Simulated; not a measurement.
# The cost of calculations on NpOI

The system is a periodic cell of composition NpOI. A run at the r²SCANh level (6 atoms, 4×4×2 k mesh) took 5.9 min, on 8 threads of an Arm Neoverse V2, building on an earlier run. Every run below took under ten minutes.

Cell: 6 atoms, edges of 4.090, 4.083 and 9.034 Å, angles of 90°, 25.14 Å³ per atom. Single points with forces, stress, populations and fields on a grid, run with an electronic-structure code. Settings: a 4×4×2 k mesh; spin-polarised. Each run used 8 threads of an Arm Neoverse V2.

| Method | Basis | Gap (eV) | Pressure (GPa) | Largest force (eV/Å) | Wall time | Notes |
| --- | --- | --- | --- | --- | --- | --- |
| PBE | PAW, 420 eV | 0.25 | −1.4 | 0.361 | 10 s |  |
| r²SCANh | PAW, 500 eV | 2.69 | −0.6 | 0.347 | 5.9 min | started from an earlier run; also DOS |

No ratio is drawn from the two times, since the runs differ in settings.

The r²SCANh run was launched with `dft run input.yaml --threads 8 --pin off --max-ram 12288MiB --backend cpu --events-out ev --progress --plain --runs-dir out`.

Times are wall-clock times, each measured once on a shared host, where other jobs can slow it. The program was a development build of December 2026, and later builds may differ in speed. With spin, its times can include a search for a lower state. Gaps are read on the k mesh, which can miss the band edges. Some runs may not have reached the lowest state. The results hold for the settings shown, and need not be converged.
